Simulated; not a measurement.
How long does CCSD(T) take for C3H8GaNSi?

C3H8GaNSi (SMILES N#C[CH2][GaH][CH2][SiH3]) has 14 atoms, and is taken here as neutral and with spin multiplicity 1. A run at the CCSD(T)/def2-SVP level (146 basis functions) took 2.4 min, on 2 threads of an AMD EPYC (Zen 3). Every run below took under five minutes.

Neighbour distances include: Ga–C 1.98 to 2.02 Å, Si–C 1.89 Å, C–N 1.16 Å, C–C 1.45 Å. Single points, computed with an electronic-structure code. Hardware for each run: 2 threads of an AMD EPYC (Zen 3).

Method   Basis                       Energy (hartree)  Correlation energy (hartree)  Wall time  Notes
MP2      def2-TZVPP (326 functions)  −2386.00083       −1.04106                      50 s       18 frozen orbitals
CCSD(T)  def2-SVP (146 functions)    −2385.37013       −0.95686                      2.4 min    18 frozen orbitals

No ratio is drawn from the two times, since the runs differ in settings.

Another geometry was used too. Neighbour distances include: Ga–C 2.04 to 2.08 Å, Si–C 1.90 Å, C–N 1.15 Å, C–C 1.43 Å. Single point, run with an electronic-structure code. Settings: def2-SVP (146 functions); no search from other starts. r²SCAN-D4 took 12 s on 2 threads of an AMD EPYC (Zen 3). Result: energy −2387.59468 hartree, HOMO–LUMO gap 4.54 eV.

The CCSD(T)/def2-SVP run was launched with:
    dft run input.yaml --threads 2 --pin off --max-ram 5220MiB --events-out events.jsonl --progress --plain --runs-dir runs

Times are wall-clock times, each measured once on a host shared with other jobs, which makes it rough. The times of the program are those of a development build of December 2026. Unless noted, its times include a search for a lower state from other starts. The results hold for the settings shown, and need not be converged.
